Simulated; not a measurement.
# CH4AlBrSi: results and run times by method

CH4AlBrSi has 8 atoms, and is taken here as neutral and with spin multiplicity 1. A run at the r²SCAN-D4/def2-SVP level (102 basis functions) finished in 2.1 s, on 2 threads of an Arm Neoverse V2. Every run below took under ten seconds.

Neighbour distances include: Si–Br 2.43 Å, Al–Br 2.49 Å, Si–C 1.76 Å, Al–C 2.04 Å. Single points, computed with an electronic-structure code. Each run used 2 threads of an Arm Neoverse V2.
- r²SCAN-D4 (def2-SVP, 102 functions; no search from other starts): 2.1 s; energy −3145.96131 hartree
- HF (STO-3G, 45 functions): 0.20 s; energy −3108.94454 hartree

No ratio is drawn from the two times, since the runs differ in settings.

The r²SCAN-D4/def2-SVP run was launched with `dft run input.yaml --threads 2 --pin off --max-ram 4350MiB --events-out events.jsonl --progress --plain --runs-dir runs`.

Each time is the wall time of a single run on a shared host, where other jobs can slow it. The times of the program are those of a development build of December 2026. Unless noted, its times include a search for a lower state from other starts. The results hold for the settings shown, and need not be converged.
